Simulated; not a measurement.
# The cost of calculations on C5O5Ru

C5O5Ru has 11 atoms, and is taken here as neutral and with spin multiplicity 1. A run at the CCSD(T)/def2-SVP level (171 basis functions) needed 3.6 min, on 4 threads of an Arm Neoverse V1, building on an earlier run. Every run below took under five minutes.

Neighbour distances: Ru–C 1.94 to 1.95 Å, C–O 1.15 to 1.16 Å. Single points, run with an electronic-structure code. Settings: no search from other starts. Hardware for each run: 4 threads of an Arm Neoverse V1.

| Method | Basis | Energy (hartree) | Correlation energy (hartree) | HOMO–LUMO gap (eV) | Wall time | Notes |
| --- | --- | --- | --- | --- | --- | --- |
| LDA | def2-TZVP (350 functions) | −657.44635 | – | 3.54 | 3.1 s | core potential; started from an earlier run |
| PBE-D4 | def2-TZVP (350 functions) | −661.40399 | – | 3.55 | 6.0 s | core potential; started from an earlier run |
| r²SCAN-D4 | def2-TZVP (350 functions) | −661.71651 | – | 3.91 | 11 s | core potential; started from an earlier run |
| HF | STO-3G (77 functions) | −4953.97849 | – | 11.31 | 0.80 s |  |
| PBE0-D4 | def2-TZVP (350 functions) | −661.30065 | – | 5.57 | 17 s | core potential; started from an earlier run; also forces |
| B2PLYP | def2-TZVP (350 functions) | −661.45523 | – | – | 20 s | 10 frozen orbitals; core potential; started from an earlier run |
| MP2 | def2-TZVP (350 functions) | −660.58762 | −2.51434 | – | 15 s | 10 frozen orbitals; core potential; started from an earlier run |
| RPA@PBE | def2-TZVP (350 functions) | −661.46508 | −3.55800 | – | 24 s | 10 frozen orbitals; core potential; started from an earlier run |
| CCSD(T) | def2-SVP (171 functions) | −659.42064 | −2.06119 | – | 3.6 min | 10 frozen orbitals; core potential; started from an earlier run |

No ratio to PBE-D4/def2-TZVP is drawn for the higher levels, because of different settings or a start from an earlier run.

The CCSD(T)/def2-SVP run was launched with `dft run in.yaml --threads 4 --pin off --events-out ev --progress --plain --max-ram 4787MiB`.

Times are wall-clock times, each measured once on a host shared with other jobs, which makes it rough. The times of the program are those of a development build of December 2026. The results hold for the settings shown, and need not be converged.
